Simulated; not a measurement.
What HF and r²SCAN cost for C2H11BN2Si2

C2H11BN2Si2 (SMILES C=C[SiH2]N([SiH3])BN) has 18 atoms, and is taken here as neutral and with spin multiplicity 1. A run at the r²SCAN-D4/def2-SVP level (161 basis functions) needed 2.1 s, on 4 threads of an Arm Neoverse V2. Every run below took under ten seconds.

Neighbour distances include: Si–N 1.74 to 1.75 Å, Si–C 1.89 Å, C–C 1.32 Å, B–N 1.39 to 1.44 Å. Single points, run with an electronic-structure code. Each run used 4 threads of an Arm Neoverse V2.

Method     Basis                     Energy (hartree)  Wall time  Notes
r²SCAN-D4  def2-SVP (161 functions)  −795.73749        2.1 s      no search from other starts
HF         STO-3G (54 functions)     −784.37835        0.22 s

No ratio is drawn from the two times, since the runs differ in settings.

The r²SCAN-D4/def2-SVP run was launched with:
    dft run input.yaml --threads 4 --pin off --max-ram 7830MiB --events-out events.jsonl --progress --plain --runs-dir runs

Times are wall-clock times, each measured once on a host shared with other jobs, which makes it rough. The times of the program are those of a development build of December 2026. Unless noted, its times include a search for a lower state from other starts. The results hold for the settings shown, and need not be converged.
